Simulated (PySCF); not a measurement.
# How long does B3LYP take for C7H14O3?

C7H14O3 (SMILES CCC1(C)OCC(CO)O1) has 24 atoms, and is taken here as neutral and with spin multiplicity 1. An NMR calculation at the B3LYP/pcSseg-1 level (240 basis functions) needed 37 s in PySCF, on 1 thread of an AMD EPYC 9R14 (Zen 4).

Neighbour distances: C–O 1.40 to 1.42 Å, C–C 1.52 to 1.54 Å, O–H 0.97 Å, C–H 1.09 to 1.10 Å. NMR calculations, computed with PySCF 2.14.0 (with in-house routines). Settings: pcSseg-1 (240 functions); density fitting. Each one ran with 1 thread of an AMD EPYC 9R14 (Zen 4).

| Method | Mean C shielding (ppm) | Mean H shielding (ppm) | HOMO–LUMO gap (eV) | Wall time |
| --- | --- | --- | --- | --- |
| PBE | 120.9 | 29.32 | 6.27 | 1.9 min |
| B3LYP | 121.0 | 29.55 | 8.15 | 37 s |
| PBE0 | 127.6 | 29.46 | 8.71 | 68 s |

No ratio to PBE is drawn for B3LYP or PBE0, because of possibly different loads on the hosts. A busy host probably lengthened the runs of PBE and PBE0.

Each time is the wall time of a single run on a host shared with other jobs, which makes it rough. Results belong to these settings; their convergence is not shown here.
